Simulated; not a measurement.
# What PBE and r²SCAN cost for CoSi17N23

The system is a supercell of composition CoSi17N23 with a charge of +1 per cell. A run at the r²SCAN level (41 atoms, 1×1×1 shifted k mesh) took 24 s, on 8 threads of an Arm Neoverse V2. Every run below took under a minute.

Cell: 41 atoms, edges of 7.663, 7.663 and 8.778 Å, angles of 90°, 90° and 120°, 10.89 Å³ per atom. Single points with forces, computed with an electronic-structure code. Settings: spin-polarised; total moment held. Each one ran with 8 threads of an Arm Neoverse V2.

| Method | Basis | k mesh | Gap (eV) | Largest force (eV/Å) | Net moment (μB) | Wall time | Notes |
| --- | --- | --- | --- | --- | --- | --- | --- |
| PBE | PAW (an earlier set), 420 eV | 2×2×2 shifted | 0.26 | 0.192 | 1.00 | 31 s | started from an earlier run; also populations, field gradients and analysis of states |
| r²SCAN | PAW (an earlier set), 500 eV | 1×1×1 shifted | 0.51 | 0.519 | 1.00 | 24 s |  |

No cost ratio is given, since the runs differ in settings.

The r²SCAN run was launched with `dft run input.yaml --threads 8 --pin off --max-ram 18841MiB --backend cpu --events-out ev --progress --plain --runs-dir out`.

Times are wall-clock times, each measured once on a shared host, where other jobs can slow it. The times of the program are those of a development build of December 2026. With spin, its times can include a search for a lower state. Gaps lie between the cell's highest filled and lowest empty level on the k mesh. The 1×1×1 mesh is coarse, and a denser one would cost more. Some runs may not have reached the lowest state. Results belong to these settings; their convergence is not shown here.
